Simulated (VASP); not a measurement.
# How long does r²SCAN take for InAsCl2?

The system is a slab of composition InAsCl2. A run at the r²SCAN level (4 atoms, 9×9×1 k mesh) finished in 23 min in VASP, with 1 MPI rank on an Intel Xeon.

Cell: 4 atoms, edges of 4.446, 4.446 and 34.840 Å, angles of 90°, 90° and 120°. Single points with forces and stress, run with VASP 6.6.1. Settings: a 9×9×1 k mesh; no spin polarisation.

| Method | Basis | Gap (eV) | Largest force (eV/Å) | Wall time | Hardware | Notes |
| --- | --- | --- | --- | --- | --- | --- |
| PBE-D3(BJ) | PAW (As, Cl, In_d), 520 eV | 0.61 | 0.021 | 11 min | 1 MPI rank, Intel Xeon Platinum 8259CL (Cascade Lake) |  |
| r²SCAN | PAW (As, Cl, In_d), 440 eV | 0.95 | 0.245 | 23 min | 1 MPI rank, Intel Xeon | also fields on a grid |

No cost ratio is given, since the runs differ in hardware and settings. The time of r²SCAN includes a first step with PBE, which took 4.2 min.

Each step of the r²SCAN run was launched with `mpirun -np 1 vasp_std > vasp.out`.

Each time is the wall time of a single run on a shared host, where other jobs can slow it. Gaps lie between the cell's highest filled and lowest empty level on the k mesh. Results belong to these settings; their convergence is not shown here.
